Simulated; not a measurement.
# How long does r²SCAN take for Be2Cr?

The system is a crystal of composition Be2Cr. A relaxation of cell and atoms at the r²SCAN level (6 atoms, 10×10×10 k mesh) took 2.9 min, on 1 thread of an Arm Neoverse V1. Every run below took under five minutes.

Starting cell: 6 atoms, space group Fd-3m, edges of 4.332 Å, angles of 60°, 9.58 Å³ per atom. Relaxations of cell and atoms, run with an electronic-structure code. Hardware for each run: 1 thread of an Arm Neoverse V1.

| Method | Basis | k mesh | Relaxed volume (Å³/atom) | Gap (eV) | Wall time | Notes |
| --- | --- | --- | --- | --- | --- | --- |
| PBE | PAW, 420 eV | 6×6×6 | 8.77 | 0.10 | 6.5 s | no spin polarisation |
| r²SCAN | PAW, 500 eV | 10×10×10 | 8.68 | none | 2.9 min | spin-polarised; also populations |

No ratio is drawn from the two times, since the runs differ in settings.

The r²SCAN run was launched with `dft run input.yaml --threads 1 --pin off --max-ram 2560MiB --backend cpu --events-out ev --progress --plain --runs-dir out`.

Times are wall-clock times, each measured once on a shared host, where other jobs can slow it. The program was a development build of December 2026, and later builds may differ in speed. With spin, its times can include a search for a lower state. Gaps are read on the k mesh, which can miss the band edges. Some runs may not have reached the lowest state. The results hold for the settings shown, and need not be converged.
